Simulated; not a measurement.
# How long does CCSD(T) take for C3H9AlO?

C3H9AlO (SMILES CCC[O][AlH2]) has 14 atoms, and is taken here as neutral and with spin multiplicity 1. A run at the CCSD(T)/def2-TZVPP level (292 basis functions) took 5.2 min, on 4 threads of an Arm Neoverse V1. Every run below took under ten minutes.

Neighbour distances include: Al–O 1.69 Å, C–O 1.40 Å, C–C 1.52 Å, Al–H 1.58 to 1.59 Å. Single points, computed with an electronic-structure code. Each run used 4 threads of an Arm Neoverse V1.

| Method | Basis | Energy (hartree) | Correlation energy (hartree) | HOMO–LUMO gap (eV) | Dipole (D) | Wall time | Notes |
| --- | --- | --- | --- | --- | --- | --- | --- |
| BLYP-D4 | def2-TZVPP (292 functions) | −437.44023 | – | 4.87 | – | 2.6 s |  |
| revPBE-D4 | def2-TZVPP (292 functions) | −437.41250 | – | 4.89 | – | 2.5 s |  |
| B97M-V | def2-TZVPP (292 functions) | −437.43260 | – | 5.40 | – | 12 s |  |
| r²SCAN-D4 | def2-TZVPP (292 functions) | −437.36382 | – | 5.51 | 0.95 | 6.0 s | also forces |
| HSE06-D4 | def2-TZVPP (292 functions) | −437.14588 | – | 6.28 | – | 4.1 s |  |
| PBE0-D4 | def2-TZVPP (292 functions) | −437.16390 | – | 7.05 | – | 3.7 s |  |
| r²SCANh-D4 | def2-TZVPP (292 functions) | −437.35386 | – | 6.31 | – | 6.5 s |  |
| PBE-QIDH | def2-TZVPP (292 functions) | −437.04520 | – | – | – | 7.0 s | 9 frozen orbitals |
| MP2 | def2-QZVPP (568 functions) | −436.66719 | −0.90323 | – | – | 38 s | 9 frozen orbitals |
| RPA@PBE | def2-TZVPP (292 functions) | −437.11872 | −1.42841 | – | – | 8.5 s | 9 frozen orbitals |
| CCSD(T) | def2-TZVPP (292 functions) | −436.67553 | −0.92846 | – | – | 5.2 min | 9 frozen orbitals |

On like hardware and at like settings, PBE-QIDH/def2-TZVPP took about 2.7 times as long as BLYP-D4/def2-TZVPP, RPA@PBE/def2-TZVPP about 3.3 times and CCSD(T)/def2-TZVPP about 120 times. No ratio to BLYP-D4/def2-TZVPP is drawn for r²SCAN-D4/def2-TZVPP or MP2/def2-QZVPP, since the runs differ in settings.

The CCSD(T)/def2-TZVPP run was launched with `dft run in.yaml --threads 4 --pin off --events-out ev --progress --plain --max-ram 10444MiB`.

Times are wall-clock times, each measured once on a shared host, where other jobs can slow it. The program was a development build of December 2026, and later builds may differ in speed. Unless noted, its times include a search for a lower state from other starts. Results belong to these settings; their convergence is not shown here.
